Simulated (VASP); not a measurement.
# The cost of calculations on NaGeS3

The system is a crystal of composition NaGeS3. A relaxation of cell and atoms at the r²SCAN level (5 atoms, 6×6×6 k mesh) needed 6.7 min in VASP, with 1 MPI rank on an Intel Xeon. Every run below took under ten minutes.

Starting cell: 5 atoms, space group Pm-3m, edges of 4.140 Å, angles of 90°, 14.19 Å³ per atom. Relaxations of cell and atoms, run with VASP 6.6.1. Settings: a 6×6×6 k mesh; no spin polarisation.

| Method | Basis | Relaxed volume (Å³/atom) | Gap (eV) | Wall time | Hardware |
| --- | --- | --- | --- | --- | --- |
| PBEsol | PAW (Ge_d, Na_pv, S), 500 eV | 21.17 | none | 61 s | 1 MPI rank, AMD EPYC 9R14 (Zen 4) |
| r²SCAN | PAW (Ge_d, Na_pv, S), 550 eV | 21.39 | none | 6.7 min | 1 MPI rank, Intel Xeon |

No ratio is drawn from the two times, since the runs differ in hardware and settings. The time of r²SCAN includes a first relaxation with PBE, which took 2.6 min.

Each step of the r²SCAN run was launched with `mpirun -np 1 vasp_std > vasp.out`.

Each time is the wall time of a single run on a host shared with other jobs, which makes it rough. The results hold for the settings shown, and need not be converged.
